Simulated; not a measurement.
# What PBE and PBE0 cost for Al4Sb5

Al4Sb5 has 9 atoms, and is taken here with a charge of +1 and with spin multiplicity 3, which need not be its ground state. A run at the PBE0-D4/def2-SVP level (202 basis functions) needed 51 s, on 4 threads of an Arm Neoverse N1. Every run below took under a minute.

Neighbour distances: Sb–Sb 2.99 Å, Al–Sb 2.59 to 2.82 Å, Al–Al 2.63 to 2.80 Å. Single points, computed with an electronic-structure code. Settings: def2-SVP (202 functions); unrestricted; no search from other starts; core potential. Each one ran with 4 threads of an Arm Neoverse N1.
- PBE-D4 (started from an earlier run): 25 s; energy −2170.19140 hartree
- BHLYP-D4 (started from an earlier run): 51 s; energy −2170.37050 hartree
- PBE0-D4: 51 s; energy −2170.31645 hartree

No ratio to PBE-D4 is drawn for BHLYP-D4 or PBE0-D4, because of different settings or a start from an earlier run.

The PBE0-D4 run was launched with `dft run in.yaml --threads 4 --pin off --events-out ev --progress --plain --max-ram 6963MiB`.

Times are wall-clock times, each measured once on a shared host, where other jobs can slow it. The times of the program are those of a development build of December 2026. Results belong to these settings; their convergence is not shown here.
